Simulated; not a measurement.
# WHO2Cl3: results and run times by method

WHO2Cl3 has 7 atoms, and is taken here with a charge of +1 and with spin multiplicity 2. A run at the PBE0/def2-SVPD level (170 basis functions) finished in 24 s, on 2 threads of an Arm Neoverse V1. Every run below took under five minutes.

Neighbour distances: W–Cl 2.30 to 2.32 Å, W–O 1.67 to 1.86 Å, O–H 0.96 Å. Single point, run with an electronic-structure code. Settings: def2-SVPD (170 functions); unrestricted; core potential. PBE0 took 24 s on 2 threads of an Arm Neoverse V1. Result: energy −1597.42855 hartree.

Another geometry was used too. Neighbour distances: W–Cl 2.30 Å, W–O 1.67 to 1.87 Å, O–H 0.96 Å. Single point with forces, run with an electronic-structure code. Settings: def2-SVPD (170 functions); unrestricted; core potential. ωB97X-V took 81 s on 4 threads of an Arm Neoverse V1. Result: energy −1597.73301 hartree.

The PBE0 run was launched with `dft run input.yaml --threads 2 --pin off --max-ram 5220MiB --events-out events.jsonl --progress --plain --runs-dir runs`.

Each time is the wall time of a single run on a host shared with other jobs, which makes it rough. The program was a development build of December 2026, and later builds may differ in speed. Unless noted, its times include a search for a lower state from other starts. The results hold for the settings shown, and need not be converged.
